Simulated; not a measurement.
# C2H3BSi at 2 levels of theory: results, times and hardware

C2H3BSi has 7 atoms, and is taken here as neutral and with spin multiplicity 1. A run at the r²SCAN-D4/def2-SVP level (75 basis functions) needed 1.4 s, on 1 thread of an AMD EPYC 7R43 (Zen 3). Every run below took under ten seconds.

Neighbour distances include: B–Si 1.81 Å, C–C 1.31 Å, B–C 1.38 Å, Si–H 1.47 Å. Single points, computed with an electronic-structure code. Each one ran with 1 thread of an AMD EPYC 7R43 (Zen 3).
- r²SCAN-D4 (def2-SVP, 75 functions; no search from other starts): 1.4 s; energy −391.92532 hartree
- HF (STO-3G, 27 functions): 0.16 s; energy −386.26157 hartree

No ratio is drawn from the two times, since the runs differ in settings.

The r²SCAN-D4/def2-SVP run was launched with `dft run input.yaml --threads 1 --pin off --max-ram 2610MiB --events-out events.jsonl --progress --plain --runs-dir runs`.

Times are wall-clock times, each measured once on a host shared with other jobs, which makes it rough. The program was a development build of December 2026, and later builds may differ in speed. Unless noted, its times include a search for a lower state from other starts. The results hold for the settings shown, and need not be converged.
